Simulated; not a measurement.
# The cost of calculations on FeSi17N24

The system is a supercell of composition FeSi17N24. A run at the HSE06 level (42 atoms, 1×1×1 shifted k mesh) took 22 s, on one NVIDIA H100 GPU and 2 threads of an AMD EPYC 7R13 (Zen 3). Every run below took under a minute.

Cell: 42 atoms, edges of 7.625, 7.625 and 8.731 Å, angles of 90°, 90° and 120°, 10.47 Å³ per atom. Single point with forces, populations and analysis of states, computed with an electronic-structure code. Settings: plane waves to 420 eV with PAW; a 1×1×1 shifted k mesh; no spin polarisation; symmetry off. HSE06 took 22 s on one NVIDIA H100 GPU and 2 threads of an AMD EPYC 7R13 (Zen 3). Result: gap 2.94 eV, largest force 0.191 eV/Å.

Starting cell: 42 atoms, edges of 7.625, 7.625 and 8.731 Å, angles of 90°, 90° and 120°, 10.47 Å³ per atom. Its atoms' positions may differ from those above. Relaxation of the atoms, run with an electronic-structure code. Further output: populations. Settings: plane waves to 420 eV with PAW; a 1×1×1 shifted k mesh; spin-polarised; symmetry off. PBEsol took 17 s on one NVIDIA H100 GPU and 2 threads of an AMD EPYC 7R13 (Zen 3). Result: gap 0.36 eV, net moment 4.00 μB.

The HSE06 run was launched with `dft run in.yaml --threads 2 --pin off --max-ram 30400MiB --runs-dir r --events-out ev --progress --plain --backend cuda --devices 0, --max-vram 18GiB`.

Each time is the wall time of a single run on a shared host, where other jobs can slow it. Other jobs may have used the GPU too. The times of the program are those of a development build of December 2026. With spin, its times can include a search for a lower state. Gaps lie between the cell's highest filled and lowest empty level on the k mesh. The 1×1×1 mesh is coarse, and a denser one would cost more. The results hold for the settings shown, and need not be converged.
